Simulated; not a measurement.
# Timings for AlN2: PBE, RPA@PBE and more

AlN2 has 3 atoms, and is taken here with a charge of +1 and with spin multiplicity 3, which need not be its ground state. A run at the RPA@PBE/cc-pVTZ level (94 basis functions) took 5.5 s, on one NVIDIA H100 GPU and 2 threads of an AMD EPYC 7R13 (Zen 3). Every run below took under a minute.

Neighbour distances: Al–N 1.74 to 1.87 Å. Single points, computed with an electronic-structure code. Settings: cc-pVTZ (94 functions); unrestricted.

| Method | Energy (hartree) | Correlation energy (hartree) | Wall time | Hardware | Notes |
| --- | --- | --- | --- | --- | --- |
| BLYP | −351.39578 | – | 6.0 s | 1 × NVIDIA H100 + 2 threads, AMD EPYC 7R13 (Zen 3) |  |
| PBE | −351.13411 | – | 20 s | 1 × NVIDIA H100 + 2 threads, AMD EPYC 7R13 (Zen 3) |  |
| r²SCAN | −351.32103 | – | 7.0 s | 1 × NVIDIA H100 + 2 threads, AMD EPYC 7R13 (Zen 3) |  |
| HF | −350.41497 | – | 14 s | 1 thread, AMD EPYC 7R13 (Zen 3) |  |
| B3LYP | −351.42108 | – | 14 s | 1 × NVIDIA H100 + 2 threads, AMD EPYC 7R13 (Zen 3) |  |
| PBE0 | −351.16060 | – | 5.5 s | 1 × NVIDIA H100 + 2 threads, AMD EPYC 7R13 (Zen 3) |  |
| ωB97M-V | −351.35330 | – | 9.5 s | 1 × NVIDIA H100 + 2 threads, AMD EPYC 7R13 (Zen 3) |  |
| B2PLYP | −351.20689 | – | 8.0 s | 1 × NVIDIA H100 + 2 threads, AMD EPYC 7R13 (Zen 3) | 7 frozen orbitals |
| RPA@PBE | −350.94817 | −0.57226 | 5.5 s | 1 × NVIDIA H100 + 2 threads, AMD EPYC 7R13 (Zen 3) | 7 frozen orbitals |

No ratio to PBE is drawn for the higher levels, because of searches for a lower state. ⟨S²⟩ of the unrestricted determinant reaches 3.04, against 2.00 for a pure spin state.

The RPA@PBE run was launched with `dft run in.yaml --threads 2 --pin off --events-out ev --progress --plain --max-ram 24576MiB --backend cuda --devices 0, --max-vram 18GiB`.

Times are wall-clock times, each measured once on a shared host, where other jobs can slow it. Other jobs may have used the GPU too. The program was a development build of December 2026, and later builds may differ in speed. Unless noted, its times include a search for a lower state from other starts. The results hold for the settings shown, and need not be converged.
